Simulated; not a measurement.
# How long does CCSDT(Q) take for GeAsH?

GeAsH has 3 atoms, and is taken here with a charge of +1 and with spin multiplicity 4, which need not be its ground state. A run at the CCSDT(Q)/cc-pVDZ level (59 basis functions) took 43 s, on 1 thread of an Arm Neoverse N1. Every run below took under a minute.

Neighbour distances: Ge–As 2.46 Å, As–H 1.53 Å. Single points, computed with an electronic-structure code. Settings: cc-pVDZ (59 functions). Each run used 1 thread of an Arm Neoverse N1.

| Method | Energy (hartree) | Correlation energy (hartree) | Wall time | Notes |
| --- | --- | --- | --- | --- |
| BLYP | −4313.15564 | – | 7.0 s | unrestricted |
| PBE | −4312.39005 | – | 7.0 s | unrestricted |
| r²SCAN | −4313.01223 | – | 22 s | unrestricted; also forces |
| HF | −4309.77312 | – | 11 s | unrestricted |
| B3LYP | −4313.12793 | – | 6.5 s | unrestricted |
| ωB97M-V | −4312.80045 | – | 39 s | unrestricted; also forces |
| ωB97X-V | −4312.62747 | – | 27 s | unrestricted |
| B2PLYP | −4312.20485 | – | 7.5 s | 28 frozen orbitals; unrestricted |
| RPA@PBE | −4310.00188 | −0.26280 | 12 s | 28 frozen orbitals; unrestricted |
| SC-NEVPT2(5,5) | −4309.89747 | – | 15 s | frozen core; restricted open-shell; no search from other starts; also forces |
| CCSD(T) | −4309.93228 | −0.15916 | 27 s | 28 frozen orbitals; unrestricted; also forces |
| CCSDT(Q) | −4309.93378 | −0.16065 | 43 s | 28 frozen orbitals; unrestricted |

No ratio to PBE is drawn for the higher levels, because of different settings or searches for a lower state. CCSDT(Q) lies 1.50 millihartree below CCSD(T).

The CCSDT(Q) run was launched with `dft run in.yaml --threads 1 --pin off --events-out ev --progress --plain --max-ram 2393MiB`.

Each time is the wall time of a single run on a host shared with other jobs, which makes it rough. The program was a development build of December 2026, and later builds may differ in speed. Unless noted, its times include a search for a lower state from other starts. Results belong to these settings; their convergence is not shown here.
